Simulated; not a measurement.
# Timings for CH5Al2Li: PBE, CCSD(T) and more

CH5Al2Li has 9 atoms, and is taken here as neutral and with spin multiplicity 1. A run at the CCSD(T)/def2-TZVPP level (204 basis functions) finished in 48 s, on 2 threads of an Arm Neoverse V2.

Neighbour distances include: Al–Al 2.57 Å, Al–C 1.87 Å, Li–Al 2.81 to 2.84 Å, Li–C 2.04 Å. Single points, computed with an electronic-structure code. Settings: def2-TZVPP (204 functions). Hardware for each run: 2 threads of an Arm Neoverse V2.

| Method | Energy (hartree) | Correlation energy (hartree) | HOMO–LUMO gap (eV) | Wall time | Notes |
| --- | --- | --- | --- | --- | --- |
| PBE-D4 | −533.13224 | – | – | 2.7 s |  |
| r²SCAN-D4 | −533.40056 | – | – | 6.0 s |  |
| B3LYP-D4 | −533.55659 | – | – | 3.5 s |  |
| PBE0-D4 | −533.18849 | – | 3.35 | 3.9 s |  |
| ωB97M-V | −533.40794 | – | – | 13 s |  |
| CCSD(T) | −532.50303 | −0.45384 | – | 48 s | 11 frozen orbitals |

On like hardware and at like settings, r²SCAN-D4 took about 2.2 times as long as PBE-D4, ωB97M-V about 4.6 times and CCSD(T) about 18 times.

The CCSD(T) run was launched with `dft run in.yaml --threads 2 --pin off --events-out ev --progress --plain --max-ram 4352MiB`.

Each time is the wall time of a single run on a shared host, where other jobs can slow it. The times of the program are those of a development build of December 2026. Unless noted, its times include a search for a lower state from other starts. The results hold for the settings shown, and need not be converged.
